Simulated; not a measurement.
# CHILiSi: results and run times by method

CHILiSi has 5 atoms, and is taken here with a charge of +1 and with spin multiplicity 1. A run at the CCSD(T)/def2-TZVPP level (156 basis functions) took 54 s, on 2 threads of an Arm Neoverse V1. Every run below took under a minute.

Neighbour distances: Si–I 2.34 Å, Si–C 1.65 Å, Li–C 2.04 Å, C–H 1.09 Å. Single points, computed with an electronic-structure code. Settings: def2-TZVPP (156 functions); core potential. Each one ran with 2 threads of an Arm Neoverse V1.
- PBE-D4: 2.3 s; energy −632.94092 hartree
- r²SCAN-D4: 5.5 s; energy −633.22859 hartree
- B3LYP-D4: 3.3 s; energy −633.29119 hartree
- PBE0-D4: 2.9 s; energy −632.98914 hartree, HOMO–LUMO gap 3.75 eV
- ωB97M-V: 13 s; energy −633.10088 hartree
- CCSD(T) (10 frozen orbitals): 54 s; energy −632.04909 hartree, correlation energy −0.81700 hartree

On like hardware and at like settings, r²SCAN-D4 took about 2.4 times as long as PBE-D4, ωB97M-V about 5.4 times and CCSD(T) about 23 times.

The CCSD(T) run was launched with `dft run in.yaml --threads 2 --pin off --events-out ev --progress --plain --max-ram 4352MiB`.

Times are wall-clock times, each measured once on a host shared with other jobs, which makes it rough. The program was a development build of December 2026, and later builds may differ in speed. Unless noted, its times include a search for a lower state from other starts. The results hold for the settings shown, and need not be converged.
